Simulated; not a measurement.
# The cost of calculations on C4H2F2Ge

C4H2F2Ge (SMILES C#[C][Ge]([F])([F])[C]#C) has 9 atoms, and is taken here as neutral and with spin multiplicity 1. A run at the CCSD(T)/def2-TZVPP level (262 basis functions) needed 4.2 min, on 4 threads of an AMD EPYC 9R14 (Zen 4). Every run below took under five minutes.

Neighbour distances: Ge–F 1.71 Å, Ge–C 1.87 Å, C–C 1.20 Å, C–H 1.07 Å. Single points, run with an electronic-structure code. Each one ran with 4 threads of an AMD EPYC 9R14 (Zen 4).

| Method | Basis | Energy (hartree) | Correlation energy (hartree) | HOMO–LUMO gap (eV) | Dipole (D) | Wall time | Notes |
| --- | --- | --- | --- | --- | --- | --- | --- |
| LDA | def2-TZVPP (262 functions) | −2424.56701 | – | 5.46 | – | 1.1 s |  |
| revPBE-D4 | def2-TZVPP (262 functions) | −2430.16177 | – | 5.58 | – | 1.4 s |  |
| B97M-V | def2-TZVPP (262 functions) | −2429.96219 | – | 6.00 | – | 5.5 s |  |
| r²SCAN-D4 | def2-TZVPP (262 functions) | −2430.23421 | – | 5.99 | 3.40 | 3.2 s | also forces |
| BHLYP-D4 | def2-TZVPP (262 functions) | −2430.24196 | – | 9.76 | – | 2.7 s |  |
| HSE06-D4 | def2-TZVPP (262 functions) | −2429.75762 | – | 6.91 | – | 2.9 s |  |
| PBE0-D4 | def2-TZVPP (262 functions) | −2429.77368 | – | 7.69 | – | 2.6 s |  |
| PBE-QIDH | def2-TZVPP (262 functions) | −2429.39790 | – | – | – | 5.0 s | 15 frozen orbitals |
| MP2 | def2-QZVPP (491 functions) | −2428.73691 | −1.67822 | – | – | 19 s | 15 frozen orbitals |
| RPA@PBE | def2-TZVPP (262 functions) | −2428.92889 | −2.01940 | – | – | 4.2 s | 15 frozen orbitals |
| CCSD(T) | def2-TZVPP (262 functions) | −2428.39592 | −1.39462 | – | – | 4.2 min | 15 frozen orbitals |

With matching settings and hardware, PBE-QIDH/def2-TZVPP took about 4.7 times as long as LDA/def2-TZVPP, RPA@PBE/def2-TZVPP about 4.0 times and CCSD(T)/def2-TZVPP about 240 times. No ratio to LDA/def2-TZVPP is drawn for r²SCAN-D4/def2-TZVPP or MP2/def2-QZVPP, since the runs differ in settings.

The CCSD(T)/def2-TZVPP run was launched with `dft run in.yaml --threads 4 --pin off --events-out ev --progress --plain --max-ram 11315MiB`.

Each time is the wall time of a single run on a host shared with other jobs, which makes it rough. The times of the program are those of a development build of December 2026. Unless noted, its times include a search for a lower state from other starts. Results belong to these settings; their convergence is not shown here.
